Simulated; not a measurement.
# C2H6BNS at 8 levels of theory: results, times and hardware

C2H6BNS (SMILES CB1NCS1) has 11 atoms, and is taken here as neutral and with spin multiplicity 1. A run at the CCSD(T)/def2-TZVPP level (250 basis functions) needed 70 s, on 4 threads of an Intel Xeon Platinum 8259CL (Cascade Lake).

Neighbour distances include: C–S 1.84 Å, B–S 1.85 Å, C–N 1.44 Å, B–N 1.40 Å. Single points, run with an electronic-structure code. Hardware for each run: 4 threads of an Intel Xeon Platinum 8259CL (Cascade Lake).

| Method | Basis | Energy (hartree) | Correlation energy (hartree) | HOMO–LUMO gap (eV) | Dipole (D) | Wall time | Notes |
| --- | --- | --- | --- | --- | --- | --- | --- |
| PBE-D4 | def2-TZVPP (250 functions) | −557.36713 | – | 5.03 | 2.44 | 2.2 s | also forces |
| r²SCAN-D4 | def2-TZVPP (250 functions) | −557.62340 | – | 5.60 | 2.51 | 3.5 s | also forces |
| PBE0-D4 | def2-TZVPP (250 functions) | −557.42062 | – | 7.21 | – | 2.3 s |  |
| ωB97M-V | def2-TZVPP (250 functions) | −557.65026 | – | 11.01 | 2.44 | 8.5 s | also forces |
| ωB97X-V | def2-TZVPP (250 functions) | −557.64060 | – | 11.62 | – | 6.0 s |  |
| B2PLYP | def2-TZVPP (250 functions) | −557.47358 | – | – | – | 5.0 s | 9 frozen orbitals |
| MP2 | def2-QZVPP (478 functions) | −556.91525 | −0.87881 | – | – | 18 s | 9 frozen orbitals |
| CCSD(T) | def2-TZVPP (250 functions) | −556.92109 | −0.90314 | – | – | 70 s | 9 frozen orbitals |

With matching settings and hardware, r²SCAN-D4/def2-TZVPP took about 1.6 times as long as PBE-D4/def2-TZVPP, and ωB97M-V/def2-TZVPP about 3.9 times. No ratio to PBE-D4/def2-TZVPP is drawn for the other higher levels, since the runs differ in settings.

Neighbour distances at the start include: C–S 1.86 Å, B–S 1.86 Å, C–N 1.45 Å, B–N 1.42 Å. Geometry optimisations, run with an electronic-structure code.

| Method | Basis | Energy (hartree) | Dipole (D) | Wall time | Hardware |
| --- | --- | --- | --- | --- | --- |
| r²SCAN-D4 | def2-SVP (104 functions) | −557.30801 | 2.60 | 69 s | 1 thread, Arm Neoverse V1 |
| PBE0-D4 | def2-TZVP (197 functions) | −557.41804 | 2.50 | 22 s | 4 threads, Intel Xeon Platinum 8259CL (Cascade Lake) |

No ratio is drawn from the two times, since the runs differ in hardware and settings.

The CCSD(T)/def2-TZVPP run was launched with `dft run in.yaml --threads 4 --pin off --events-out ev --progress --plain --max-ram 10444MiB`.

Each time is the wall time of a single run on a host shared with other jobs, which makes it rough. The program was a development build of December 2026, and later builds may differ in speed. Unless noted, its times include a search for a lower state from other starts. The results hold for the settings shown, and need not be converged.
